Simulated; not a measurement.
The cost of calculations on CH2FGaGe

CH2FGaGe (SMILES [CH2]=[Ge-][Ga+][F]) has 6 atoms, and is taken here as neutral and with spin multiplicity 1. A run at the CCSD(T)/def2-SVP level (102 basis functions) needed 6.0 s, on 2 threads of an Intel Xeon 6975P-C (Granite Rapids). Every run below took under ten seconds.

Neighbour distances: Ga–Ge 2.56 Å, Ga–F 1.78 Å, Ge–C 1.85 Å, C–H 1.09 Å. Single points, run with an electronic-structure code. Hardware for each run: 2 threads of an Intel Xeon 6975P-C (Granite Rapids).

Method   Basis                       Energy (hartree)  Correlation energy (hartree)  HOMO–LUMO gap (eV)  Dipole (D)  Wall time  Notes
PBE0     def2-TZVPD (203 functions)  −4140.41034       –                             4.31                1.45        5.4 s      also forces
MP2      def2-TZVPP (186 functions)  −4138.00310       −0.87329                      –                   –           3.9 s      20 frozen orbitals
CCSD(T)  def2-SVP (102 functions)    −4137.21925       −0.77732                      –                   –           6.0 s      20 frozen orbitals

No ratio to PBE0/def2-TZVPD is drawn for MP2/def2-TZVPP or CCSD(T)/def2-SVP, since the runs differ in settings.

Another geometry was used too. Neighbour distances: Ga–Ge 2.75 Å, Ga–F 1.81 Å, Ge–C 1.81 Å, C–H 1.08 Å. Single point, run with an electronic-structure code. Settings: def2-SVP (102 functions); no search from other starts. r²SCAN-D4 took 1.3 s on 2 threads of an Intel Xeon 6975P-C (Granite Rapids). Result: energy −4140.30257 hartree, HOMO–LUMO gap 1.89 eV.

The CCSD(T)/def2-SVP run was launched with:
    dft run input.yaml --threads 2 --pin off --max-ram 4350MiB --events-out events.jsonl --progress --plain --runs-dir runs

Times are wall-clock times, each measured once on a shared host, where other jobs can slow it. The times of the program are those of a development build of December 2026. Unless noted, its times include a search for a lower state from other starts. Results belong to these settings; their convergence is not shown here.
